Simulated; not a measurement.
# C3H3BrN2S at 3 levels of theory: results, times and hardware

C3H3BrN2S (SMILES Sn1ccc(Br)n1) has 10 atoms, and is taken here as neutral and with spin multiplicity 1. A run at the CCSD(T)/def2-SVP level (135 basis functions) needed 51 s, on 2 threads of an Arm Neoverse V2. Every run below took under a minute.

Neighbour distances include: C–Br 1.88 Å, N–S 1.72 Å, N–N 1.35 Å, C–N 1.32 to 1.37 Å. Single points, computed with an electronic-structure code. Each run used 2 threads of an Arm Neoverse V2.
- MP2 (def2-TZVPP, 287 functions; 19 frozen orbitals): 20 s; energy −3195.55265 hartree, correlation energy −1.32621 hartree
- CCSD(T) (def2-SVP, 135 functions; 19 frozen orbitals): 51 s; energy −3194.66667 hartree, correlation energy −1.15093 hartree

No cost ratio is given, since the runs differ in settings.

Another geometry was used too. Neighbour distances include: C–Br 1.87 Å, N–S 1.71 Å, N–N 1.33 Å, C–N 1.32 to 1.35 Å. Single point, computed with an electronic-structure code. Settings: def2-SVP (135 functions); no search from other starts. r²SCAN-D4 took 4.2 s on 2 threads of an Arm Neoverse V2. Result: energy −3197.15994 hartree, HOMO–LUMO gap 4.03 eV.

The CCSD(T)/def2-SVP run was launched with `dft run input.yaml --threads 2 --pin off --max-ram 5220MiB --events-out events.jsonl --progress --plain --runs-dir runs`.

Times are wall-clock times, each measured once on a host shared with other jobs, which makes it rough. The program was a development build of December 2026, and later builds may differ in speed. Unless noted, its times include a search for a lower state from other starts. The results hold for the settings shown, and need not be converged.
